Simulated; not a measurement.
# What PBE and CCSD(T) cost for AlBSiNH5

AlBSiNH5 has 9 atoms, and is taken here as neutral and with spin multiplicity 1. A run at the CCSD(T)/def2-TZVPP level (216 basis functions) finished in 71 s, on 2 threads of an Arm Neoverse V1. Every run below took under five minutes.

Neighbour distances include: Al–Si 2.73 Å, Si–N 1.75 Å, Al–N 1.80 Å, B–Si 2.02 Å. Single points, run with an electronic-structure code. Settings: def2-TZVPP (216 functions). Hardware for each run: 2 threads of an Arm Neoverse V1.

| Method | Energy (hartree) | Correlation energy (hartree) | HOMO–LUMO gap (eV) | Wall time | Notes |
| --- | --- | --- | --- | --- | --- |
| PBE-D4 | −614.16827 | – | – | 2.8 s |  |
| r²SCAN-D4 | −614.46302 | – | – | 6.5 s |  |
| B3LYP-D4 | −614.62941 | – | – | 4.1 s |  |
| PBE0-D4 | −614.23120 | – | 3.69 | 4.3 s |  |
| ωB97M-V | −614.48747 | – | – | 13 s |  |
| CCSD(T) | −613.50353 | −0.56575 | – | 71 s | 12 frozen orbitals |

With matching settings and hardware, r²SCAN-D4 took about 2.4 times as long as PBE-D4, ωB97M-V about 4.7 times and CCSD(T) about 25 times.

The CCSD(T) run was launched with `dft run in.yaml --threads 2 --pin off --events-out ev --progress --plain --max-ram 4352MiB`.

Times are wall-clock times, each measured once on a host shared with other jobs, which makes it rough. The times of the program are those of a development build of December 2026. Unless noted, its times include a search for a lower state from other starts. The results hold for the settings shown, and need not be converged.
